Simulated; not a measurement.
# FeCu31I32: results and run times by method

The system is a supercell of composition FeCu31I32 with a charge of +1 per cell. A run at the HSE06 level (64 atoms, 1×1×1 shifted k mesh) needed 4.2 min, on one NVIDIA GB200 GPU and 8 threads of an Arm Neoverse V2.

Cell: 64 atoms, edges of 11.882 Å, angles of 90°, 26.21 Å³ per atom. Single point with forces, populations and analysis of states, computed with an electronic-structure code. Settings: plane waves to 420 eV with PAW; a 1×1×1 shifted k mesh; no spin polarisation; symmetry off. HSE06 took 4.2 min on one NVIDIA GB200 GPU and 8 threads of an Arm Neoverse V2. Result: gap 1.32 eV, largest force 0.533 eV/Å.

The forces show that the atoms are well away from equilibrium.

Starting cell: 64 atoms, edges of 11.882 Å, angles of 90°, 26.21 Å³ per atom. Its atoms' positions may differ from those above. Relaxation of the atoms, computed with an electronic-structure code. Further output: populations. Settings: plane waves to 420 eV with PAW; a 1×1×1 shifted k mesh; no spin polarisation; symmetry off. PBEsol took 9.3 s on one NVIDIA GB200 GPU and 8 threads of an Arm Neoverse V2. Result: gap 0.03 eV.

The HSE06 run was launched with `dft run in.yaml --threads 8 --pin off --max-ram 118750MiB --runs-dir r --events-out ev --progress --plain --backend cuda --devices 0, --max-vram 170GiB`.

Times are wall-clock times, each measured once on a shared host, where other jobs can slow it. Other jobs may have used the GPU too. The program was a development build of December 2026, and later builds may differ in speed. Gaps lie between the cell's highest filled and lowest empty level on the k mesh. Results belong to these settings; their convergence is not shown here.
